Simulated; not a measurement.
# The cost of calculations on C3H6FLi

C3H6FLi has 11 atoms, and is taken here as neutral and with spin multiplicity 1. A run at the CCSD(T)/def2-SVP level (95 basis functions) took 6.9 s, on 2 threads of an Arm Neoverse V1.

Neighbour distances include: C–F 1.63 Å, C–C 1.51 to 1.54 Å, Li–F 1.73 Å, Li–C 1.93 Å. Single points, run with an electronic-structure code. Each one ran with 2 threads of an Arm Neoverse V1.
- MP2 (def2-TZVPP, 227 functions; 4 frozen orbitals): 4.2 s; energy −224.85476 hartree, correlation energy −0.81826 hartree
- CCSD(T) (def2-SVP, 95 functions; 4 frozen orbitals): 6.9 s; energy −224.46692 hartree, correlation energy −0.68753 hartree

No ratio is drawn from the two times, since the runs differ in settings.

Another geometry was used too. Neighbour distances include: C–F 1.56 Å, C–C 1.51 to 1.52 Å, Li–F 1.76 Å, Li–C 1.91 Å. Single point, run with an electronic-structure code. Settings: def2-SVP (95 functions); no search from other starts. r²SCAN-D4 took 1.9 s on 2 threads of an Arm Neoverse V1. Result: energy −224.97154 hartree.

The CCSD(T)/def2-SVP run was launched with `dft run input.yaml --threads 2 --pin off --max-ram 4350MiB --events-out events.jsonl --progress --plain --runs-dir runs`.

Each time is the wall time of a single run on a host shared with other jobs, which makes it rough. The times of the program are those of a development build of December 2026. Unless noted, its times include a search for a lower state from other starts. The results hold for the settings shown, and need not be converged.
